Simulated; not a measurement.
# Timings for InSi2H4F: HF and r²SCAN

InSi2H4F has 8 atoms, and is taken here as neutral and with spin multiplicity 1. A run at the r²SCAN-D4/def2-SVP level (96 basis functions) needed 4.8 s, on 1 thread of an Intel Xeon at 2.5 GHz (Skylake/Cascade Lake).

Neighbour distances: In–Si 2.85 Å, Si–Si 2.33 Å, Si–F 1.64 Å, Si–H 1.46 to 1.50 Å. No bond of normal length joins InSi2H3F and H, which come within 2.23 Å. Single points, computed with an electronic-structure code. Each one ran with 1 thread of an Intel Xeon at 2.5 GHz (Skylake/Cascade Lake).

| Method | Basis | Energy (hartree) | HOMO–LUMO gap (eV) | Wall time | Notes |
| --- | --- | --- | --- | --- | --- |
| r²SCAN-D4 | def2-SVP (96 functions) | −871.06837 | 2.68 | 4.8 s | no search from other starts; core potential |
| HF | STO-3G (54 functions) | −6354.31450 | – | 2.0 s |  |

No ratio is drawn from the two times, since the runs differ in settings.

The r²SCAN-D4/def2-SVP run was launched with `dft run input.yaml --threads 1 --pin off --max-ram 2610MiB --events-out events.jsonl --progress --plain --runs-dir runs`.

Each time is the wall time of a single run on a shared host, where other jobs can slow it. The times of the program are those of a development build of December 2026. Unless noted, its times include a search for a lower state from other starts. The results hold for the settings shown, and need not be converged.
